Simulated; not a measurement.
CHCl2NSn at 11 levels of theory: results, times and hardware

CHCl2NSn (SMILES N#[C][SnH]([Cl])[Cl]) has 6 atoms, and is taken here as neutral and with spin multiplicity 1. A run at the CCSD(T)/def2-TZVPP level (210 basis functions) needed 2.1 min, on 4 threads of an Arm Neoverse V1. Every run below took under five minutes.

Neighbour distances: Sn–Cl 2.30 Å, Sn–C 2.10 Å, C–N 1.15 Å, Sn–H 1.69 Å. Single points, computed with an electronic-structure code. Settings: core potential. Each run used 4 threads of an Arm Neoverse V1.

Method      Basis                       Energy (hartree)  Correlation energy (hartree)  HOMO–LUMO gap (eV)  Dipole (D)  Wall time  Notes
BLYP-D4     def2-TZVPP (210 functions)  −1228.22223       –                             5.09                –           1.9 s
revPBE-D4   def2-TZVPP (210 functions)  −1228.15440       –                             5.24                –           2.0 s
B97M-V      def2-TZVPP (210 functions)  −1228.04784       –                             5.98                –           7.5 s
r²SCAN-D4   def2-TZVPP (210 functions)  −1228.25777       –                             5.79                3.23        5.0 s      also forces
HSE06-D4    def2-TZVPP (210 functions)  −1227.86333       –                             6.79                –           3.5 s
PBE0-D4     def2-TZVPP (210 functions)  −1227.88515       –                             7.57                –           3.1 s
r²SCAN0-D4  def2-TZVPP (210 functions)  −1228.20681       –                             7.94                –           6.0 s
PBE-QIDH    def2-TZVPP (210 functions)  −1227.50480       –                             –                   –           5.5 s      16 frozen orbitals
MP2         def2-QZVPP (366 functions)  −1226.72268       −1.29573                      –                   –           14 s       16 frozen orbitals
RPA@PBE     def2-TZVPP (210 functions)  −1226.89247       −1.56292                      –                   –           5.5 s      16 frozen orbitals
CCSD(T)     def2-TZVPP (210 functions)  −1226.48902       −1.09367                      –                   –           2.1 min    16 frozen orbitals

At the same numerical settings on the same kind of machine, PBE-QIDH/def2-TZVPP took about 2.9 times as long as BLYP-D4/def2-TZVPP, RPA@PBE/def2-TZVPP about 2.9 times and CCSD(T)/def2-TZVPP about 65 times. No ratio to BLYP-D4/def2-TZVPP is drawn for r²SCAN-D4/def2-TZVPP or MP2/def2-QZVPP, since the runs differ in settings.

The CCSD(T)/def2-TZVPP run was launched with:
    dft run in.yaml --threads 4 --pin off --events-out ev --progress --plain --max-ram 10444MiB

Times are wall-clock times, each measured once on a host shared with other jobs, which makes it rough. The times of the program are those of a development build of December 2026. Unless noted, its times include a search for a lower state from other starts. Results belong to these settings; their convergence is not shown here.
